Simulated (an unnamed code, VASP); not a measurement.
# How long does HSE06 take for Ag31Br32?

The system is a supercell of composition Ag31Br32 with a charge of −1 per cell. A run at the HSE06 level (63 atoms, 1×1×1 shifted k mesh) took 53 s in the unnamed code, on one NVIDIA GB300 GPU and 8 threads of an Arm Neoverse V2.

Cell: 63 atoms, edges of 11.350 Å, angles of 90°, 23.21 Å³ per atom. Single point with forces, populations and analysis of states, computed with the unnamed code. Settings: plane waves to 420 eV with PAW; a 1×1×1 shifted k mesh; no spin polarisation; symmetry off. HSE06 took 53 s on one NVIDIA GB300 GPU and 8 threads of an Arm Neoverse V2. Result: gap 3.10 eV, largest force 0.161 eV/Å.

The cell is the same as above. Single point with forces and stress, computed with VASP 6.6.1. Settings: plane waves to 400 eV with PAW (Ag, Br); a 1×1×1 shifted k mesh; no spin polarisation; symmetry off; PBEsol. Result: largest force 0.017 eV/Å.

A busy host probably lengthened the run of PBEsol.

The HSE06 run was launched with `dft run in.yaml --threads 8 --pin off --max-ram 118750MiB --runs-dir r --events-out ev --progress --plain --backend cuda --devices 0,`.

Each time is the wall time of a single run on a shared host, where other jobs can slow it. Other jobs may have used the GPU too. The times of the unnamed code are those of a development build of December 2026. Gaps lie between the cell's highest filled and lowest empty level on the k mesh. The results hold for the settings shown, and need not be converged.
